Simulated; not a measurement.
# What PBE and HSE06 cost for Si15C16H2

The system is a supercell of composition Si15C16H2 with a charge of +1 per cell. A run at the HSE06 level (33 atoms, 1×1×1 shifted k mesh) needed 20 s, on 8 threads of an Intel Xeon Platinum 8488C (Sapphire Rapids), building on an earlier run.

Cell: 33 atoms, edges of 6.188, 6.188 and 10.129 Å, angles of 90°, 90° and 120°, 10.18 Å³ per atom. Single points with forces, computed with an electronic-structure code. Settings: a 1×1×1 shifted k mesh; spin-polarised; total moment held. Each run used 8 threads of an Intel Xeon Platinum 8488C (Sapphire Rapids).

| Method | Basis | Gap (eV) | Largest force (eV/Å) | Net moment (μB) | Wall time | Notes |
| --- | --- | --- | --- | --- | --- | --- |
| PBE | PAW (an earlier set), 550 eV | 0.48 | 0.028 | 1.00 | 3.0 s |  |
| r²SCAN | PAW (an earlier set), 500 eV | 0.61 | 0.307 | 1.00 | 4.8 s |  |
| HSE06 | PAW (an earlier set), 420 eV | – | 0.468 | – | 20 s | started from an earlier run; also populations, field gradients and analysis of states |

No ratio to PBE is drawn for r²SCAN or HSE06, since the runs differ in settings. At one k point in this cell, the results of HSE06 may be off.

The HSE06 run was launched with `dft run input.yaml --threads 8 --pin off --max-ram 18841MiB --backend cpu --events-out ev --progress --plain --runs-dir out`.

Each time is the wall time of a single run on a shared host, where other jobs can slow it. The times of the program are those of a development build of December 2026. With spin, its times can include a search for a lower state. Gaps lie between the cell's highest filled and lowest empty level on the k mesh. The 1×1×1 mesh is coarse, and a denser one would cost more. Results belong to these settings; their convergence is not shown here.
